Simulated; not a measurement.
# How long does r²SCAN take for CH6N2Se?

CH6N2Se (SMILES NNC[SeH]) has 10 atoms, and is taken here as neutral and with spin multiplicity 1. A run at the r²SCAN-D4/def2-SVP level (104 basis functions) needed 1.9 s, on 2 threads of an Arm Neoverse V2. Every run below took under ten seconds.

Neighbour distances include: C–Se 2.01 Å, N–N 1.46 Å, C–N 1.42 Å, Se–H 1.44 Å. Single points, run with an electronic-structure code. Hardware for each run: 2 threads of an Arm Neoverse V2.
- r²SCAN-D4 (def2-SVP, 104 functions; no search from other starts): 1.9 s; energy −2552.21744 hartree
- HF (STO-3G, 39 functions): 0.16 s; energy −2521.87449 hartree

No ratio is drawn from the two times, since the runs differ in settings.

The r²SCAN-D4/def2-SVP run was launched with `dft run input.yaml --threads 2 --pin off --max-ram 4350MiB --events-out events.jsonl --progress --plain --runs-dir runs`.

Each time is the wall time of a single run on a host shared with other jobs, which makes it rough. The times of the program are those of a development build of December 2026. Unless noted, its times include a search for a lower state from other starts. The results hold for the settings shown, and need not be converged.
